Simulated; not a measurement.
# How long does CCSD(T) take for C2H4OSi?

C2H4OSi has 8 atoms, and is taken here as neutral and with spin multiplicity 1. A run at the CCSD(T)/def2-TZVPP level (191 basis functions) took 53 s, on 2 threads of an Arm Neoverse V1.

Neighbour distances include: Si–O 1.71 Å, Si–C 1.83 to 2.14 Å, C–O 1.38 Å, C–C 1.34 Å. Single points, computed with an electronic-structure code. Each run used 2 threads of an Arm Neoverse V1.

| Method | Basis | Energy (hartree) | Correlation energy (hartree) | HOMO–LUMO gap (eV) | Dipole (D) | Wall time | Notes |
| --- | --- | --- | --- | --- | --- | --- | --- |
| LDA | def2-TZVPP (191 functions) | −440.95886 | – | 4.61 | – | 1.3 s |  |
| revPBE-D4 | def2-TZVPP (191 functions) | −443.29505 | – | 4.70 | – | 2.0 s |  |
| B97M-V | def2-TZVPP (191 functions) | −443.29096 | – | 5.18 | – | 10 s |  |
| r²SCAN-D4 | def2-TZVPP (191 functions) | −443.27506 | – | 5.16 | 1.05 | 5.5 s | also forces |
| HSE06-D4 | def2-TZVPP (191 functions) | −443.07539 | – | 6.00 | – | 3.3 s |  |
| LC-ωPBE | def2-TZVPP (191 functions) | −443.19083 | – | 11.67 | – | 2.7 s |  |
| PBE0-D4 | def2-TZVPP (191 functions) | −443.09009 | – | 6.78 | – | 3.0 s |  |
| PBE-QIDH | def2-TZVPP (191 functions) | −442.97695 | – | – | – | 5.5 s | 8 frozen orbitals |
| MP2 | def2-QZVPP (361 functions) | −442.64394 | −0.71381 | – | – | 17 s | 8 frozen orbitals |
| RPA@PBE | def2-TZVPP (191 functions) | −442.95272 | −1.08964 | – | – | 4.6 s | 8 frozen orbitals |
| CCSD(T) | def2-TZVPP (191 functions) | −442.63649 | −0.72267 | – | – | 53 s | 8 frozen orbitals |

At the same numerical settings on the same kind of machine, PBE-QIDH/def2-TZVPP took about 4.2 times as long as LDA/def2-TZVPP, RPA@PBE/def2-TZVPP about 3.5 times and CCSD(T)/def2-TZVPP about 41 times. No ratio to LDA/def2-TZVPP is drawn for r²SCAN-D4/def2-TZVPP or MP2/def2-QZVPP, since the runs differ in settings.

The CCSD(T)/def2-TZVPP run was launched with `dft run in.yaml --threads 2 --pin off --events-out ev --progress --plain --max-ram 4352MiB`.

Times are wall-clock times, each measured once on a shared host, where other jobs can slow it. The times of the program are those of a development build of December 2026. Unless noted, its times include a search for a lower state from other starts. Results belong to these settings; their convergence is not shown here.
